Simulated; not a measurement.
# C6H10O2 at 3 levels of theory: results, times and hardware

C6H10O2 (SMILES COC=CC=COC) has 18 atoms, and is taken here as neutral and with spin multiplicity 1. A run at the CCSD(T)/def2-SVP level (162 basis functions) finished in 2.2 min, on 2 threads of an Arm Neoverse V1.

Neighbour distances: C–O 1.35 to 1.40 Å, C–C 1.35 to 1.44 Å, C–H 1.09 to 1.11 Å. Single points, computed with an electronic-structure code. Each run used 2 threads of an Arm Neoverse V1.

| Method | Basis | Energy (hartree) | Correlation energy (hartree) | Wall time | Notes |
| --- | --- | --- | --- | --- | --- |
| MP2 | def2-TZVPP (388 functions) | −384.29317 | −1.45633 | 28 s | 8 frozen orbitals |
| CCSD(T) | def2-SVP (162 functions) | −383.68625 | −1.28895 | 2.2 min | 8 frozen orbitals |

No cost ratio is given, since the runs differ in settings.

Another geometry was used too. Neighbour distances: C–O 1.36 to 1.41 Å, C–C 1.34 to 1.44 Å, C–H 1.08 to 1.10 Å. Single point, run with an electronic-structure code. Settings: def2-SVP (162 functions); no search from other starts. r²SCAN-D4 took 3.9 s on 2 threads of an Arm Neoverse V1. Result: energy −384.52600 hartree, HOMO–LUMO gap 3.85 eV.

The CCSD(T)/def2-SVP run was launched with `dft run input.yaml --threads 2 --pin off --max-ram 5220MiB --events-out events.jsonl --progress --plain --runs-dir runs`.

Each time is the wall time of a single run on a host shared with other jobs, which makes it rough. The times of the program are those of a development build of December 2026. Unless noted, its times include a search for a lower state from other starts. The results hold for the settings shown, and need not be converged.
